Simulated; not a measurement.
# Timings for AlSiNH3Br: PBE0, CCSD(T) and more

AlSiNH3Br has 7 atoms, and is taken here as neutral and with spin multiplicity 1. A run at the CCSD(T)/def2-SVP level (97 basis functions) needed 25 s, on 1 thread of an AMD EPYC (Zen 3).

Neighbour distances include: Al–Br 2.28 Å, Al–Si 2.68 Å, Si–N 1.70 Å, Al–N 1.85 Å. Single points, run with an electronic-structure code. Hardware for each run: 1 thread of an AMD EPYC (Zen 3).
- PBE0 (def2-TZVPD, 207 functions; also forces): 38 s; energy −3162.16637 hartree, HOMO–LUMO gap 5.19 eV, dipole 3.20 D
- MP2 (def2-TZVPP, 205 functions; 20 frozen orbitals): 23 s; energy −3160.26882 hartree, correlation energy −0.66803 hartree
- CCSD(T) (def2-SVP, 97 functions; 20 frozen orbitals): 25 s; energy −3159.62762 hartree, correlation energy −0.59817 hartree

No ratio to PBE0/def2-TZVPD is drawn for MP2/def2-TZVPP or CCSD(T)/def2-SVP, since the runs differ in settings.

The CCSD(T)/def2-SVP run was launched with `dft run input.yaml --threads 1 --pin off --max-ram 2610MiB --events-out events.jsonl --progress --plain --runs-dir runs`.

Times are wall-clock times, each measured once on a shared host, where other jobs can slow it. The times of the program are those of a development build of December 2026. Unless noted, its times include a search for a lower state from other starts. The results hold for the settings shown, and need not be converged.
